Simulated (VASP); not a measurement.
# AmP at 2 levels of theory: results, times and hardware

The system is a crystal of composition AmP. A run at the r²SCAN level (2 atoms, 10×10×10 k mesh) took 15 min in VASP, with 1 MPI rank on an AMD EPYC 7R13 (Zen 3).

Cell: 2 atoms, space group F-43m, edges of 4.503 Å, angles of 60°, 32.29 Å³ per atom. Single points with populations, run with VASP 6.6.1. Settings: spin-polarised.
- PBE (plane waves to 500 eV with PAW (Am, P); 6×6×6 mesh): 38 s with 1 MPI rank on an Intel Xeon Platinum 8488C (Sapphire Rapids); no gap, pressure −0.7 GPa, net moment 6.00 μB
- r²SCAN (plane waves to 800 eV with PAW (Am, P); 10×10×10 mesh): 15 min with 1 MPI rank on an AMD EPYC 7R13 (Zen 3); no gap, pressure −0.3 GPa, net moment 6.00 μB

No ratio is drawn from the two times, since the runs differ in hardware and settings. The time of r²SCAN includes a first step with PBE, which took 4.1 min. A busy host probably lengthened the run of r²SCAN.

Each step of the r²SCAN run was launched with `mpirun -np 1 vasp_std > vasp.out`.

Each time is the wall time of a single run on a host shared with other jobs, which makes it rough. Some runs may not have reached the lowest state. Results belong to these settings; their convergence is not shown here.
